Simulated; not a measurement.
# C2H6AlB at 6 levels of theory: results, times and hardware

C2H6AlB has 10 atoms, and is taken here as neutral and with spin multiplicity 1. A run at the CCSD(T)/def2-TZVPP level (219 basis functions) finished in 80 s, on 2 threads of an Arm Neoverse V1. Every run below took under five minutes.

Neighbour distances include: Al–C 2.11 Å, Al–B 2.41 Å, B–C 1.47 to 1.57 Å, C–H 1.09 to 1.11 Å. Single points, run with an electronic-structure code. Settings: def2-TZVPP (219 functions). Each run used 2 threads of an Arm Neoverse V1.

| Method | Energy (hartree) | Correlation energy (hartree) | HOMO–LUMO gap (eV) | Wall time | Notes |
| --- | --- | --- | --- | --- | --- |
| PBE-D4 | −346.83198 | – | – | 3.0 s |  |
| r²SCAN-D4 | −347.02083 | – | – | 6.0 s |  |
| B3LYP-D4 | −347.16604 | – | – | 3.2 s |  |
| PBE0-D4 | −346.87420 | – | 4.28 | 3.7 s |  |
| ωB97M-V | −347.04365 | – | – | 12 s |  |
| CCSD(T) | −346.43291 | −0.58982 | – | 80 s | 8 frozen orbitals |

At the same numerical settings on the same kind of machine, r²SCAN-D4 took about 2.0 times as long as PBE-D4, ωB97M-V about 4.0 times and CCSD(T) about 26 times.

The CCSD(T) run was launched with `dft run in.yaml --threads 2 --pin off --events-out ev --progress --plain --max-ram 4352MiB`.

Each time is the wall time of a single run on a shared host, where other jobs can slow it. The times of the program are those of a development build of December 2026. Unless noted, its times include a search for a lower state from other starts. The results hold for the settings shown, and need not be converged.
